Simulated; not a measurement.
How long does PBE0 take for Ge6Si4?

Ge6Si4 has 10 atoms, and is taken here with a charge of +1 and with spin multiplicity 2. A run at the PBE0-D4/def2-SVP level (264 basis functions) finished in 2.4 min, on 4 threads of an Intel Xeon at 2.5 GHz. Every run below took under five minutes.

Neighbour distances: Ge–Ge 2.48 to 3.00 Å, Ge–Si 2.43 to 2.88 Å, Si–Si 2.33 to 2.68 Å. Single points, computed with an electronic-structure code. Settings: def2-SVP (264 functions); unrestricted; no search from other starts. Each run used 4 threads of an Intel Xeon at 2.5 GHz.

Method   Energy (hartree)  Wall time  Notes
PBE-D4   −13615.59039      38 s       started from an earlier run
PBE0-D4  −13615.96048      2.4 min

No cost ratio is given, since the runs differ in settings.

The PBE0-D4 run was launched with:
    dft run in.yaml --threads 4 --pin off --events-out ev --progress --plain --max-ram 6963MiB

Each time is the wall time of a single run on a host shared with other jobs, which makes it rough. The times of the program are those of a development build of December 2026. Results belong to these settings; their convergence is not shown here.
